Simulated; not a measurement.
The cost of calculations on InSi2H3OF2

InSi2H3OF2 has 9 atoms, and is taken here as neutral and with spin multiplicity 1. A run at the r²SCAN-D4/def2-SVP level (119 basis functions) needed 1.7 s, on 2 threads of an Intel Xeon Platinum 8375C (Ice Lake).

Neighbour distances: In–Si 2.82 to 3.16 Å, Si–F 1.62 to 1.64 Å, Si–O 1.56 to 1.87 Å, Si–H 1.43 to 1.50 Å. Single points, computed with an electronic-structure code. Hardware for each run: 2 threads of an Intel Xeon Platinum 8375C (Ice Lake).

Method     Basis                     Energy (hartree)  HOMO–LUMO gap (eV)  Wall time  Notes
r²SCAN-D4  def2-SVP (119 functions)  −1045.52132       2.93                1.7 s      no search from other starts; core potential
HF         STO-3G (63 functions)     −6525.76278       –                   0.66 s

No cost ratio is given, since the runs differ in settings.

The r²SCAN-D4/def2-SVP run was launched with:
    dft run input.yaml --threads 2 --pin off --max-ram 4350MiB --events-out events.jsonl --progress --plain --runs-dir runs

Each time is the wall time of a single run on a host shared with other jobs, which makes it rough. The program was a development build of December 2026, and later builds may differ in speed. Unless noted, its times include a search for a lower state from other starts. Results belong to these settings; their convergence is not shown here.
